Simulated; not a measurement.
# Si2H5SOF at 8 levels of theory: results, times and hardware

Si2H5SOF (SMILES O[Si](F)([SiH3])S) has 10 atoms, and is taken here as neutral and with spin multiplicity 1. A run at the CCSD(T)/def2-TZVPP level (258 basis functions) took 2.1 min, on 4 threads of an Arm Neoverse V2.

Neighbour distances include: Si–S 2.14 Å, Si–Si 2.33 Å, Si–F 1.60 Å, Si–O 1.63 Å. Single points, computed with an electronic-structure code. Hardware for each run: 4 threads of an Arm Neoverse V2.

| Method | Basis | Energy (hartree) | Correlation energy (hartree) | HOMO–LUMO gap (eV) | Dipole (D) | Wall time | Notes |
| --- | --- | --- | --- | --- | --- | --- | --- |
| PBE-D4 | def2-TZVPP (258 functions) | −1154.87206 | – | 5.37 | 0.51 | 2.3 s | also forces |
| r²SCAN-D4 | def2-TZVPP (258 functions) | −1155.36155 | – | 5.94 | 0.48 | 4.3 s | also forces |
| PBE0-D4 | def2-TZVPP (258 functions) | −1154.96278 | – | 7.45 | – | 2.9 s |  |
| ωB97M-V | def2-TZVPP (258 functions) | −1155.39915 | – | 11.37 | 0.48 | 11 s | also forces |
| ωB97X-V | def2-TZVPP (258 functions) | −1155.30427 | – | 11.86 | – | 7.5 s |  |
| B2PLYP | def2-TZVPP (258 functions) | −1155.04570 | – | – | – | 4.7 s | 17 frozen orbitals |
| MP2 | def2-QZVPP (474 functions) | −1153.90804 | −0.98862 | – | – | 16 s | 17 frozen orbitals |
| CCSD(T) | def2-TZVPP (258 functions) | −1153.87346 | −0.99210 | – | – | 2.1 min | 17 frozen orbitals |

With matching settings and hardware, r²SCAN-D4/def2-TZVPP took about 1.9 times as long as PBE-D4/def2-TZVPP, and ωB97M-V/def2-TZVPP about 4.6 times. No ratio to PBE-D4/def2-TZVPP is drawn for the other higher levels, since the runs differ in settings.

The CCSD(T)/def2-TZVPP run was launched with `dft run in.yaml --threads 4 --pin off --events-out ev --progress --plain --max-ram 10444MiB`.

Times are wall-clock times, each measured once on a shared host, where other jobs can slow it. The program was a development build of December 2026, and later builds may differ in speed. Unless noted, its times include a search for a lower state from other starts. Results belong to these settings; their convergence is not shown here.
